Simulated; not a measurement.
# The cost of calculations on C2H7AlGaN

C2H7AlGaN has 12 atoms, and is taken here as neutral and with spin multiplicity 1. A run at the CCSD(T)/def2-TZVPP level (281 basis functions) needed 5.2 min, on 4 threads of an Arm Neoverse V1. Every run below took under ten minutes.

Neighbour distances include: Ga–Al 2.73 Å, Ga–C 2.28 Å, Al–N 1.94 Å, C–N 1.28 to 1.45 Å. Single points, computed with an electronic-structure code. Hardware for each run: 4 threads of an Arm Neoverse V1.

| Method | Basis | Energy (hartree) | Correlation energy (hartree) | HOMO–LUMO gap (eV) | Dipole (D) | Wall time | Notes |
| --- | --- | --- | --- | --- | --- | --- | --- |
| LDA | def2-TZVPP (281 functions) | −2297.20624 | – | 1.96 | – | 2.1 s |  |
| BLYP-D4 | def2-TZVPP (281 functions) | −2302.53399 | – | 2.14 | – | 3.3 s |  |
| B97M-V | def2-TZVPP (281 functions) | −2302.06833 | – | 2.41 | – | 14 s |  |
| r²SCAN-D4 | def2-TZVPP (281 functions) | −2302.37590 | – | 2.40 | 4.31 | 7.5 s | also forces |
| BHLYP-D4 | def2-TZVPP (281 functions) | −2302.39912 | – | 5.83 | – | 5.0 s |  |
| HSE06-D4 | def2-TZVPP (281 functions) | −2301.95502 | – | 3.17 | – | 4.9 s |  |
| PBE0-D4 | def2-TZVPP (281 functions) | −2301.97012 | – | 3.94 | – | 4.6 s |  |
| B2PLYP | def2-TZVPP (281 functions) | −2301.89157 | – | – | – | 9.5 s | 17 frozen orbitals |
| MP2 | def2-QZVPP (540 functions) | −2300.64597 | −1.13326 | – | – | 41 s | 17 frozen orbitals |
| RPA@PBE | def2-TZVPP (281 functions) | −2300.79864 | −1.41751 | – | – | 8.0 s | 17 frozen orbitals |
| CCSD(T) | def2-TZVPP (281 functions) | −2300.38501 | −0.92567 | – | – | 5.2 min | 17 frozen orbitals |

With matching settings and hardware, B2PLYP/def2-TZVPP took about 4.5 times as long as LDA/def2-TZVPP, RPA@PBE/def2-TZVPP about 3.8 times and CCSD(T)/def2-TZVPP about 150 times. No ratio to LDA/def2-TZVPP is drawn for r²SCAN-D4/def2-TZVPP or MP2/def2-QZVPP, since the runs differ in settings.

The CCSD(T)/def2-TZVPP run was launched with `dft run in.yaml --threads 4 --pin off --events-out ev --progress --plain --max-ram 10444MiB`.

Times are wall-clock times, each measured once on a shared host, where other jobs can slow it. The program was a development build of December 2026, and later builds may differ in speed. Unless noted, its times include a search for a lower state from other starts. Results belong to these settings; their convergence is not shown here.
